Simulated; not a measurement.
O2 at 15 levels of theory: results, times and hardware

O2 has 2 atoms, and is taken here as neutral and with spin multiplicity 5, which need not be its ground state. A run at the CCSD(T)/def2-QZVPP level (114 basis functions) finished in 17 s, on 4 threads of an Intel Xeon Platinum 8375C (Ice Lake).

Neighbour distances: O–O 1.19 Å. Single points, computed with an electronic-structure code.

Method                Basis                       Energy (hartree)  Correlation energy (hartree)  Wall time  Hardware                                            Notes
BLYP                  cc-pVDZ (28 functions)      −149.76312        –                             0.85 s     1 thread, AMD EPYC 7R13 (Zen 3)                     unrestricted
PBE                   cc-pVDZ (28 functions)      −149.62805        –                             0.76 s     1 thread, AMD EPYC 7R13 (Zen 3)                     unrestricted
r²SCAN                cc-pVDZ (28 functions)      −149.72330        –                             0.97 s     1 thread, AMD EPYC 7R13 (Zen 3)                     unrestricted
HF                    cc-pVDZ (28 functions)      −149.15350        –                             0.15 s     1 thread, AMD EPYC 7R13 (Zen 3)                     unrestricted
B3LYP                 cc-pVDZ (28 functions)      −149.78205        –                             0.58 s     1 thread, AMD EPYC 7R13 (Zen 3)                     unrestricted
PBE0                  cc-pVDZ (28 functions)      −149.63489        –                             0.55 s     1 thread, AMD EPYC 7R13 (Zen 3)                     unrestricted
ωB97M-V               cc-pVDZ (28 functions)      −149.73969        –                             1.1 s      1 thread, AMD EPYC 7R13 (Zen 3)                     unrestricted
B2PLYP                cc-pVDZ (28 functions)      −149.66038        –                             0.42 s     1 thread, AMD EPYC 7R13 (Zen 3)                     2 frozen orbitals; unrestricted
MP2                   def2-SVPD (46 functions)    −149.33001        −0.27588                      1.3 s      1 thread, Arm Neoverse V1                           no frozen orbitals; unrestricted; density fitting
RPA@PBE               cc-pVDZ (28 functions)      −149.56790        −0.42941                      2.1 s      1 thread, AMD EPYC 7R13 (Zen 3)                     2 frozen orbitals; unrestricted
FIC-NEVPT4(SD)(12,8)  cc-pVDZ (28 functions)      −149.42967        –                             0.87 s     1 thread, Arm Neoverse V1                           frozen core; restricted open-shell; density fitting
CCSD(T)               cc-pVDZ (28 functions)      −149.43272        −0.27922                      0.79 s     1 thread, AMD EPYC 7R13 (Zen 3)                     2 frozen orbitals; unrestricted
CCSD(T)               def2-QZVPP (114 functions)  −149.64865        −0.41440                      17 s       4 threads, Intel Xeon Platinum 8375C (Ice Lake)     2 frozen orbitals; unrestricted
CCSDT(Q)              cc-pVDZ (28 functions)      −149.43356        −0.28006                      6.0 s      1 thread, AMD EPYC 7R13 (Zen 3)                     2 frozen orbitals; unrestricted
CCSDTQ                6-31G (18 functions)        −149.24114        −0.15221                      44 s       1 thread, Arm Neoverse V1                           2 frozen orbitals; unrestricted
CCSDTQ                cc-pVDZ (28 functions)      −149.43359        −0.28008                      57 s       1 × NVIDIA H100 + 2 threads, AMD EPYC 7R13 (Zen 3)  2 frozen orbitals; unrestricted
full CI               6-31G (18 functions)        −149.24109        –                             2.3 min    1 thread, Arm Neoverse V1                           2 frozen orbitals; restricted open-shell

No ratio to PBE/cc-pVDZ is drawn for the higher levels, because of different hardware or settings or searches for a lower state. CCSDTQ/cc-pVDZ lies 0.87 millihartree below CCSD(T)/cc-pVDZ. A busy host probably lengthened the run of CCSDTQ/cc-pVDZ.

Another geometry was used too. Neighbour distances: O–O 1.20 Å. Single points, run with an electronic-structure code. Settings: aug-cc-pVTZ (92 functions); unrestricted. Each run used one NVIDIA H100 GPU and 2 threads of an AMD EPYC 7R13 (Zen 3).

Method   Energy (hartree)  Correlation energy (hartree)  Wall time  Notes
PBE      −149.76057        –                             2.9 s
r²SCAN   −149.84576        –                             5.5 s      also forces
B3LYP    −149.90367        –                             2.9 s
B2PLYP   −149.80527        –                             3.7 s      2 frozen orbitals
RPA@PBE  −149.85176        −0.62378                      7.0 s      2 frozen orbitals

No ratio to PBE is drawn for the higher levels, because of different settings or searches for a lower state. A busy host probably lengthened the run of r²SCAN.

The CCSD(T)/def2-QZVPP run was launched with:
    dft run in.yaml --threads 4 --pin off --events-out ev --progress --plain --max-ram 9574MiB

Each time is the wall time of a single run on a host shared with other jobs, which makes it rough. Other jobs may have used the GPU too. The program was a development build of December 2026, and later builds may differ in speed. Unless noted, its times include a search for a lower state from other starts. Results belong to these settings; their convergence is not shown here.
